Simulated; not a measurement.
# HfSnO4: results and run times by method

The system is a crystal of composition HfSnO4. A run at the HSE06 level (12 atoms, 4×4×4 k mesh) needed 2.1 min, on one NVIDIA H100 GPU and 2 threads of an AMD EPYC 7R13 (Zen 3). Every run below took under five minutes.

Cell: 12 atoms, space group P2_12_12, edges of 5.201, 4.857 and 5.725 Å, angles of 90°, 12.05 Å³ per atom. Single points with forces, stress and bands on a path, run with an electronic-structure code. Settings: no spin polarisation. Each one ran with one NVIDIA H100 GPU and 2 threads of an AMD EPYC 7R13 (Zen 3).

| Method | Basis | k mesh | Gap (eV) | Pressure (GPa) | Largest force (eV/Å) | Wall time |
| --- | --- | --- | --- | --- | --- | --- |
| PBE | PAW, 420 eV | 6×6×4 | 3.15 | 6.5 | 0.180 | 26 s |
| r²SCAN | PAW, 500 eV | 6×6×4 | 3.79 | 0.0 | 0.002 | 34 s |
| HSE06 | PAW, 420 eV | 4×4×4 | 4.87 | −0.6 | 0.093 | 2.1 min |
| PBE0 | PAW, 420 eV | 4×4×4 | 5.61 | −0.6 | 0.098 | 2.0 min |

No ratio to PBE is drawn for r²SCAN, HSE06 or PBE0, since the runs differ in settings.

Starting cell: 12 atoms, space group P2_12_12, edges of 5.251, 4.903 and 5.796 Å, angles of 90°, 12.44 Å³ per atom. Relaxation of cell and atoms, computed with an electronic-structure code. Settings: plane waves to 500 eV with PAW; a 4×6×4 k mesh; no spin polarisation. r²SCAN took 59 s on one NVIDIA H100 GPU and 2 threads of an AMD EPYC 7R13 (Zen 3). Result: relaxed volume 12.05 Å³/atom, gap 3.79 eV.

Times are wall-clock times, each measured once on a host shared with other jobs, which makes it rough. Other jobs may have used the GPU too. The program was a development build of December 2026, and later builds may differ in speed. Gaps are read on the k mesh, which can miss the band edges. Results belong to these settings; their convergence is not shown here.
